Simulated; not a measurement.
# How long does CCSD(T) take for SnNH2Cl2F?

SnNH2Cl2F (SMILES [NH2][Sn]([F])([Cl])[Cl]) has 7 atoms, and is taken here as neutral and with spin multiplicity 1. A run at the CCSD(T)/def2-TZVPP level (224 basis functions) needed 3.5 min, on 4 threads of an Arm Neoverse V1.

Neighbour distances: Sn–Cl 2.29 Å, Sn–F 1.90 Å, Sn–N 1.99 Å, N–H 1.01 Å. Single points, run with an electronic-structure code. Settings: core potential. Hardware for each run: 4 threads of an Arm Neoverse V1.

| Method | Basis | Energy (hartree) | Correlation energy (hartree) | HOMO–LUMO gap (eV) | Dipole (D) | Wall time | Notes |
| --- | --- | --- | --- | --- | --- | --- | --- |
| LDA | def2-TZVPP (224 functions) | −1286.34145 | – | 3.79 | – | 1.4 s |  |
| BLYP-D4 | def2-TZVPP (224 functions) | −1290.66732 | – | 3.84 | – | 2.3 s |  |
| B97M-V | def2-TZVPP (224 functions) | −1290.45760 | – | 4.62 | – | 9.5 s |  |
| r²SCAN-D4 | def2-TZVPP (224 functions) | −1290.69149 | – | 4.50 | 3.29 | 6.0 s | also forces |
| BHLYP-D4 | def2-TZVPP (224 functions) | −1290.60673 | – | 8.69 | – | 3.7 s |  |
| HSE06-D4 | def2-TZVPP (224 functions) | −1290.26391 | – | 5.57 | – | 3.8 s |  |
| PBE0-D4 | def2-TZVPP (224 functions) | −1290.28772 | – | 6.35 | – | 3.5 s |  |
| B2PLYP | def2-TZVPP (224 functions) | −1290.17566 | – | – | – | 6.0 s | 16 frozen orbitals |
| MP2 | def2-QZVPP (396 functions) | −1289.12747 | −1.44918 | – | – | 17 s | 16 frozen orbitals |
| RPA@PBE | def2-TZVPP (224 functions) | −1289.32128 | −1.75471 | – | – | 5.5 s | 16 frozen orbitals |
| CCSD(T) | def2-TZVPP (224 functions) | −1288.86627 | −1.22486 | – | – | 3.5 min | 16 frozen orbitals |

With matching settings and hardware, B2PLYP/def2-TZVPP took about 4.5 times as long as LDA/def2-TZVPP, RPA@PBE/def2-TZVPP about 4.1 times and CCSD(T)/def2-TZVPP about 150 times. No ratio to LDA/def2-TZVPP is drawn for r²SCAN-D4/def2-TZVPP or MP2/def2-QZVPP, since the runs differ in settings.

The CCSD(T)/def2-TZVPP run was launched with `dft run in.yaml --threads 4 --pin off --events-out ev --progress --plain --max-ram 10444MiB`.

Each time is the wall time of a single run on a shared host, where other jobs can slow it. The program was a development build of December 2026, and later builds may differ in speed. Unless noted, its times include a search for a lower state from other starts. Results belong to these settings; their convergence is not shown here.
